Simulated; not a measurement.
How long does CCSD(T) take for C2H7AsSeSi?

C2H7AsSeSi (SMILES CC(=[Se])[AsH][SiH3]) has 12 atoms, and is taken here as neutral and with spin multiplicity 1. A run at the CCSD(T)/def2-SVP level (145 basis functions) took 12 s, on 4 threads of an AMD EPYC 9R45 (Zen 5). Every run below took under a minute.

Neighbour distances include: Si–As 2.36 Å, C–Se 1.77 Å, C–As 1.94 Å, C–C 1.49 Å. Single points, computed with an electronic-structure code. Hardware for each run: 4 threads of an AMD EPYC 9R45 (Zen 5).

Method      Basis                       Energy (hartree)  Correlation energy (hartree)  HOMO–LUMO gap (eV)  Dipole (D)  Wall time  Notes
LDA         def2-TZVPP (298 functions)  −4998.72985       –                             1.78                –           1.1 s
revPBE-D4   def2-TZVPP (298 functions)  −5006.93611       –                             1.81                –           1.6 s
B97M-V      def2-TZVPP (298 functions)  −5006.43728       –                             2.26                –           6.0 s
r²SCAN-D4   def2-TZVPP (298 functions)  −5007.26742       –                             2.08                2.24        3.3 s      also forces
HSE06-D4    def2-TZVPP (298 functions)  −5006.58512       –                             2.93                –           3.3 s
PBE0-D4     def2-TZVPP (298 functions)  −5006.59238       –                             3.69                –           2.9 s
r²SCANh-D4  def2-TZVPP (298 functions)  −5007.25272       –                             2.79                –           4.1 s
B2PLYP      def2-TZVPP (298 functions)  −5006.41054       –                             –                   –           6.0 s      25 frozen orbitals
MP2         def2-TZVPP (298 functions)  −5003.80406       −1.00983                      –                   –           4.7 s      25 frozen orbitals
RPA@PBE     def2-TZVPP (298 functions)  −5004.34975       −1.63774                      –                   –           4.0 s      25 frozen orbitals
CCSD(T)     def2-SVP (145 functions)    −5002.95732       −0.92942                      –                   –           12 s       25 frozen orbitals

At the same numerical settings on the same kind of machine, B2PLYP/def2-TZVPP took about 5.5 times as long as LDA/def2-TZVPP, MP2/def2-TZVPP about 4.2 times and RPA@PBE/def2-TZVPP about 3.6 times. No ratio to LDA/def2-TZVPP is drawn for r²SCAN-D4/def2-TZVPP or CCSD(T)/def2-SVP, since the runs differ in settings.

The CCSD(T)/def2-SVP run was launched with:
    dft run in.yaml --threads 4 --pin off --events-out ev --progress --plain --max-ram 10444MiB

Times are wall-clock times, each measured once on a host shared with other jobs, which makes it rough. The program was a development build of December 2026, and later builds may differ in speed. Unless noted, its times include a search for a lower state from other starts. Results belong to these settings; their convergence is not shown here.
